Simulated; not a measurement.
# How long does CCSD(T) take for BH3O3?

BH3O3 has 7 atoms, and is taken here with a charge of +1 and with spin multiplicity 2. A run at the CCSD(T)/def2-TZVPP level (166 basis functions) needed 2.8 min, on 2 threads of an Arm Neoverse V2, building on an earlier run.

Neighbour distances: O–O 1.40 Å, B–O 1.31 to 1.58 Å, O–H 0.98 to 0.99 Å, B–H 1.19 Å. Single points, computed with an electronic-structure code. Settings: unrestricted; no search from other starts; started from an earlier run. Hardware for each run: 2 threads of an Arm Neoverse V2.
- PBE-D4 (def2-TZVP, 142 functions): 4.9 s; energy −251.75348 hartree
- r²SCAN-D4 (def2-TZVP, 142 functions): 11 s; energy −251.89887 hartree
- PBE0-D4 (def2-TZVP, 142 functions): 5.5 s; energy −251.74974 hartree
- CCSD(T) (def2-TZVPP, 166 functions; 4 frozen orbitals): 2.8 min; energy −251.57549 hartree, correlation energy −0.80765 hartree

No ratio to PBE-D4/def2-TZVP is drawn for r²SCAN-D4/def2-TZVP, PBE0-D4/def2-TZVP or CCSD(T)/def2-TZVPP, because of different settings or a start from an earlier run.

The CCSD(T)/def2-TZVPP run was launched with `dft run in.yaml --threads 2 --pin off --events-out ev --progress --plain --max-ram 4352MiB`.

Times are wall-clock times, each measured once on a host shared with other jobs, which makes it rough. The times of the program are those of a development build of December 2026. The results hold for the settings shown, and need not be converged.
